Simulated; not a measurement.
# How long does CCSD(T) take for B3Sb3?

B3Sb3 has 6 atoms, and is taken here as neutral and with spin multiplicity 1. A run at the CCSD(T)/def2-SVP level (120 basis functions) needed 28 s, on 4 threads of an Arm Neoverse V2, building on an earlier run.

Neighbour distances: Sb–Sb 2.65 to 2.87 Å, B–Sb 2.11 to 2.20 Å, B–B 1.54 to 1.80 Å. Single points, computed with an electronic-structure code. Settings: no search from other starts; core potential; started from an earlier run. Hardware for each run: 4 threads of an Arm Neoverse V2.
- PBE-D4 (def2-TZVP, 243 functions; also forces): 4.2 s; energy −795.16098 hartree, HOMO–LUMO gap 1.23 eV, dipole 1.93 D
- r²SCAN-D4 (def2-TZVP, 243 functions): 8.0 s; energy −795.49818 hartree, HOMO–LUMO gap 1.38 eV
- HF (def2-TZVP, 243 functions): 7.5 s; energy −791.71745 hartree, HOMO–LUMO gap 6.43 eV
- PBE0-D4 (def2-TZVP, 243 functions): 7.5 s; energy −795.18308 hartree, HOMO–LUMO gap 2.55 eV
- r²SCANh-D4 (def2-TZVP, 243 functions): 11 s; energy −795.45340 hartree, HOMO–LUMO gap 1.88 eV
- CCSD(T) (def2-SVP, 120 functions; 15 frozen orbitals): 28 s; energy −792.28640 hartree, correlation energy −0.67235 hartree

No ratio to PBE-D4/def2-TZVP is drawn for the higher levels, since the runs differ in settings.

The CCSD(T)/def2-SVP run was launched with `dft run in.yaml --threads 4 --pin off --events-out ev --progress --plain --max-ram 4787MiB`.

Each time is the wall time of a single run on a shared host, where other jobs can slow it. The times of the program are those of a development build of December 2026. Results belong to these settings; their convergence is not shown here.
